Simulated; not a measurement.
# The cost of calculations on Ga5F

Ga5F has 6 atoms, and is taken here as neutral and with spin multiplicity 1. A run at the CCSD(T)/def2-SVP level (174 basis functions) took 1.9 min, on 4 threads of an Arm Neoverse V2, building on an earlier run.

Neighbour distances: Ga–Ga 2.49 to 2.83 Å, Ga–F 1.95 to 2.20 Å. Single points, run with an electronic-structure code. Settings: no search from other starts. Each run used 4 threads of an Arm Neoverse V2.

| Method | Basis | Energy (hartree) | Correlation energy (hartree) | HOMO–LUMO gap (eV) | Dipole (D) | Wall time | Notes |
| --- | --- | --- | --- | --- | --- | --- | --- |
| PBE-D4 | def2-TZVP (271 functions) | −9722.75627 | – | 1.14 | 1.09 | 6.0 s | started from an earlier run; also forces |
| r²SCAN-D4 | def2-TZVP (271 functions) | −9724.17279 | – | 1.33 | – | 12 s | started from an earlier run |
| HF | 6-31G (144 functions) | −9714.05268 | – | 5.64 | – | 4.4 s |  |
| B3LYP-D4 | def2-TZVP (271 functions) | −9724.53397 | – | 2.11 | – | 15 s | started from an earlier run |
| HSE06-D4 | def2-TZVP (271 functions) | −9722.91021 | – | 1.67 | – | 15 s | started from an earlier run |
| PBE0-D4 | def2-TZVP (271 functions) | −9722.91454 | – | 2.38 | – | 17 s | started from an earlier run |
| PBE-QIDH | def2-TZVP (271 functions) | −9721.18087 | – | – | – | 21 s | 46 frozen orbitals; started from an earlier run |
| MP2 | def2-TZVP (271 functions) | −9717.13132 | −1.37573 | – | – | 20 s | 46 frozen orbitals; started from an earlier run |
| RPA@PBE | def2-TZVP (271 functions) | −9717.61716 | −2.00224 | – | – | 14 s | 46 frozen orbitals; started from an earlier run |
| CCSD(T) | def2-SVP (174 functions) | −9715.64190 | −1.25734 | – | – | 1.9 min | 46 frozen orbitals; started from an earlier run |

No ratio to PBE-D4/def2-TZVP is drawn for the higher levels, since the runs differ in settings.

The CCSD(T)/def2-SVP run was launched with `dft run in.yaml --threads 4 --pin off --events-out ev --progress --plain --max-ram 4787MiB`.

Each time is the wall time of a single run on a shared host, where other jobs can slow it. The program was a development build of December 2026, and later builds may differ in speed. The results hold for the settings shown, and need not be converged.
